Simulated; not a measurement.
How long does CCSD(T) take for AlSnH3F?

AlSnH3F (SMILES [F][AlH][SnH2]) has 6 atoms, and is taken here as neutral and with spin multiplicity 2. A run at the CCSD(T)/def2-SVP level (73 basis functions) finished in 24 s, on 1 thread of an Arm Neoverse N1. Every run below took under a minute.

Neighbour distances: Al–Sn 2.59 Å, Al–F 1.67 Å, Sn–H 1.72 Å, Al–H 1.58 Å. Single points, computed with an electronic-structure code. Settings: unrestricted; core potential. Hardware for each run: 1 thread of an Arm Neoverse N1.

Method   Basis                       Energy (hartree)  Correlation energy (hartree)  Dipole (D)  Wall time  Notes
PBE0     def2-TZVPD (166 functions)  −558.26133        –                             1.47        21 s       also forces
MP2      def2-TZVPP (165 functions)  −557.20186        −0.64132                      –           12 s       10 frozen orbitals
CCSD(T)  def2-SVP (73 functions)     −556.72216        −0.38638                      –           24 s       10 frozen orbitals

No ratio to PBE0/def2-TZVPD is drawn for MP2/def2-TZVPP or CCSD(T)/def2-SVP, since the runs differ in settings.

The CCSD(T)/def2-SVP run was launched with:
    dft run input.yaml --threads 1 --pin off --max-ram 2610MiB --events-out events.jsonl --progress --plain --runs-dir runs

Each time is the wall time of a single run on a shared host, where other jobs can slow it. The program was a development build of December 2026, and later builds may differ in speed. Unless noted, its times include a search for a lower state from other starts. The results hold for the settings shown, and need not be converged.
